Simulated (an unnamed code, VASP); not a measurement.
# What r²SCAN cost for Cd2ZnSe3

The system is a crystal of composition Cd2ZnSe3. A relaxation of cell and atoms at the r²SCAN+rVV10 level (6 atoms, 4×4×6 k mesh) finished in 5.4 min in the unnamed code, on 2 threads of an Arm Neoverse N1.

Starting cell: 6 atoms, space group Cmmm, edges of 6.893, 6.893 and 3.975 Å, angles of 90°, 90° and 125.3°, 25.69 Å³ per atom. Relaxation of cell and atoms, computed with the unnamed code. Settings: plane waves to 500 eV with PAW; a 4×4×6 k mesh; no spin polarisation. r²SCAN+rVV10 took 5.4 min on 2 threads of an Arm Neoverse N1. Result: relaxed volume 26.25 Å³/atom, no gap.

The cell is the same as at the start above. Single point with forces and stress, run with VASP 6.6.1. Settings: plane waves to 520 eV with PAW (Cd, Se, Zn); a 4×4×4 k mesh; no spin polarisation; PBEsol, with 1 MPI rank on an Intel Xeon 6975P-C (Granite Rapids). Result: no gap, pressure 0.2 GPa, largest force 0.024 eV/Å.

A busy host probably lengthened the run of PBEsol.

The r²SCAN+rVV10 run was launched with `dft run input.yaml --threads 2 --pin off --max-ram 2211MiB --backend cpu --events-out ev --progress --plain --runs-dir out`.

Times are wall-clock times, each measured once on a host shared with other jobs, which makes it rough. The unnamed code was a development build of December 2026, and later builds may differ in speed. The results hold for the settings shown, and need not be converged.
